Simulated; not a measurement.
# Cr2O3 at 8 levels of theory: results, times and hardware

Cr2O3 has 5 atoms, and is taken here with a charge of −1 and with spin multiplicity 2. A run at the MP2/def2-TZVPD level (216 basis functions) needed 10 s, on 4 threads of an Arm Neoverse V2, building on an earlier run. Every run below took under a minute.

Neighbour distances: Cr–Cr 2.55 Å, Cr–O 1.63 to 1.91 Å. Single points, run with an electronic-structure code. Settings: unrestricted; no search from other starts. Each one ran with 4 threads of an Arm Neoverse V2.

| Method | Basis | Energy (hartree) | Correlation energy (hartree) | Wall time | Notes |
| --- | --- | --- | --- | --- | --- |
| LDA | def2-TZVPD (216 functions) | −2308.86297 | – | 2.2 s | started from an earlier run |
| PBE-D4 | def2-TZVPD (216 functions) | −2314.24702 | – | 4.9 s | started from an earlier run; also forces |
| B97M-V | def2-TZVPD (216 functions) | −2314.31500 | – | 18 s | started from an earlier run |
| r²SCAN-D4 | def2-TZVPD (216 functions) | −2314.75864 | – | 10 s | started from an earlier run |
| HF | STO-3G (51 functions) | −2286.14474 | – | 1.4 s |  |
| PBE0-D4 | def2-TZVPD (216 functions) | −2314.20509 | – | 9.5 s | started from an earlier run |
| PBE-QIDH | def2-TZVPD (216 functions) | −2313.85122 | – | 16 s | 13 frozen orbitals; started from an earlier run |
| MP2 | def2-TZVPD (216 functions) | −2312.87760 | −1.52094 | 10 s | 13 frozen orbitals; started from an earlier run |

No ratio to PBE-D4/def2-TZVPD is drawn for the higher levels, since the runs differ in settings. The highest filled level lies above zero in at least one run, where the extra charge is then held only by the finite basis. ⟨S²⟩ of the unrestricted determinant reaches 4.36, against 0.75 for a pure spin state.

The MP2/def2-TZVPD run was launched with `dft run in.yaml --threads 4 --pin off --events-out ev --progress --plain --max-ram 4787MiB`.

Times are wall-clock times, each measured once on a shared host, where other jobs can slow it. The program was a development build of December 2026, and later builds may differ in speed. Results belong to these settings; their convergence is not shown here.
